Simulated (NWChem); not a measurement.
# MoF4: results and run times by method

MoF4 (SMILES [F][Mo]([F])([F])[F]) has 5 atoms, and is taken here as neutral and with spin multiplicity 3, which need not be its ground state. A run at the PBE0/def2-SVP level (87 basis functions) finished in 27 s in NWChem, on 1 thread of an AMD EPYC 9R45 (Zen 5). Every run below took under a minute.

Neighbour distances: Mo–F 1.83 Å. Single points with forces, run with NWChem 7.3.0. Settings: def2-SVP (87 functions); unrestricted; core potential. Each run used 1 thread of an AMD EPYC 9R45 (Zen 5).

| Method | Energy (hartree) | Dipole (D) | Wall time |
| --- | --- | --- | --- |
| HF | −465.06433 | 0.01 | 16 s |
| PBE0 | −466.98382 | 0.01 | 27 s |

No ratio is drawn from the two times, since the runs differ in settings.

The PBE0 run was launched with `nwchem mymol.nw > mymol.out`.

Each time is the wall time of a single run on a host shared with other jobs, which makes it rough. Results belong to these settings; their convergence is not shown here.
